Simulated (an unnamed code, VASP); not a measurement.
# CaSiI6 at 2 levels of theory: results, times and hardware

The system is a crystal of composition CaSiI6. A relaxation of cell and atoms at the r²SCAN+rVV10 level (8 atoms, 4×4×4 k mesh) took 2.1 h in VASP, with 1 MPI rank on an Intel Xeon.

Starting cell: 8 atoms, space group R-3, edges of 7.725 Å, angles of 54.5°, 35.51 Å³ per atom. Relaxation of cell and atoms, run with VASP 6.6.1. Settings: plane waves to 550 eV with PAW (Ca_sv, I, Si); a 4×4×4 k mesh; no spin polarisation. r²SCAN+rVV10 took 2.1 h with 1 MPI rank on an Intel Xeon. Result: relaxed volume 36.55 Å³/atom, gap 0.91 eV.

The time of r²SCAN+rVV10 includes a first relaxation with PBE, which took 23 min.

Starting cell: 8 atoms, space group P1, edges of 7.574, 7.501 and 7.571 Å, angles of 111.1°, 109° and 109.2°, 40.87 Å³ per atom. Relaxation of cell and atoms, run with the unnamed code. Settings: plane waves to 420 eV with PAW; a 4×4×4 k mesh; no spin polarisation; PBEsol. Result: relaxed volume 41.72 Å³/atom, gap 0.63 eV.

Each step of the r²SCAN+rVV10 run was launched with `mpirun -np 1 vasp_std > vasp.out`.

Times are wall-clock times, each measured once on a shared host, where other jobs can slow it. Gaps are read on the k mesh, which can miss the band edges. Results belong to these settings; their convergence is not shown here.
